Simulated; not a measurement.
# CH4BNaO at 6 levels of theory: results, times and hardware

CH4BNaO has 8 atoms, and is taken here as neutral and with spin multiplicity 1. A run at the CCSD(T)/def2-TZVPP level (181 basis functions) finished in 60 s, on 2 threads of an Arm Neoverse V1. Every run below took under five minutes.

Neighbour distances include: Na–B 2.52 Å, B–O 1.37 Å, B–C 1.58 Å, O–H 0.97 Å. Single points, run with an electronic-structure code. Settings: def2-TZVPP (181 functions). Hardware for each run: 2 threads of an Arm Neoverse V1.
- PBE-D4: 2.4 s; energy −302.65659 hartree
- r²SCAN-D4: 4.4 s; energy −302.83229 hartree
- B3LYP-D4: 3.2 s; energy −302.97793 hartree
- PBE0-D4: 2.9 s; energy −302.67920 hartree, HOMO–LUMO gap 3.11 eV
- ωB97M-V: 9.5 s; energy −302.86901 hartree
- CCSD(T) (4 frozen orbitals): 60 s; energy −302.40687 hartree, correlation energy −0.75379 hartree

On like hardware and at like settings, r²SCAN-D4 took about 1.8 times as long as PBE-D4, ωB97M-V about 4.0 times and CCSD(T) about 25 times.

The CCSD(T) run was launched with `dft run in.yaml --threads 2 --pin off --events-out ev --progress --plain --max-ram 4352MiB`.

Times are wall-clock times, each measured once on a shared host, where other jobs can slow it. The times of the program are those of a development build of December 2026. Unless noted, its times include a search for a lower state from other starts. The results hold for the settings shown, and need not be converged.
